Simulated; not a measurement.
# Timings for Mo16: PBE, r²SCAN and more

The system is a slab of composition Mo16. A run at the r²SCAN level (16 atoms, 5×6×1 k mesh) took 2.5 min, on 4 threads of an Intel Xeon at 2.5 GHz (Skylake/Cascade Lake). Every run below took under five minutes.

Cell: 16 atoms, edges of 6.300, 5.456 and 23.182 Å, angles of 90°, 90° and 54.7°. Single points with forces, run with an electronic-structure code. Settings: a 5×6×1 k mesh; no spin polarisation.

| Method | Basis | Gap (eV) | Largest force (eV/Å) | Wall time | Hardware |
| --- | --- | --- | --- | --- | --- |
| PBE | PAW, 420 eV | none | 0.735 | 4.9 s | 1 × NVIDIA H100 + 2 threads, AMD EPYC 7R13 (Zen 3) |
| PBEsol | PAW, 420 eV | none | 0.807 | 5.2 s | 1 × NVIDIA H100 + 2 threads, AMD EPYC 7R13 (Zen 3) |
| r²SCAN | PAW, 500 eV | none | 0.774 | 2.5 min | 4 threads, Intel Xeon at 2.5 GHz (Skylake/Cascade Lake) |
| r²SCAN | PAW, 500 eV | none | 0.774 | 7.3 s | 1 × NVIDIA H100 + 2 threads, AMD EPYC 7R13 (Zen 3) |

No ratio to PBE is drawn for r²SCAN (CPU) or r²SCAN (GPU), since the runs differ in hardware or settings. The forces show that the atoms are well away from equilibrium.

The r²SCAN (CPU) run was launched with `dft run input.yaml --threads 4 --pin off --max-ram 8192MiB --backend cpu --events-out ev --progress --plain --runs-dir out`.

Times are wall-clock times, each measured once on a shared host, where other jobs can slow it. Other jobs may have used the GPU too. The program was a development build of December 2026, and later builds may differ in speed. Results belong to these settings; their convergence is not shown here.
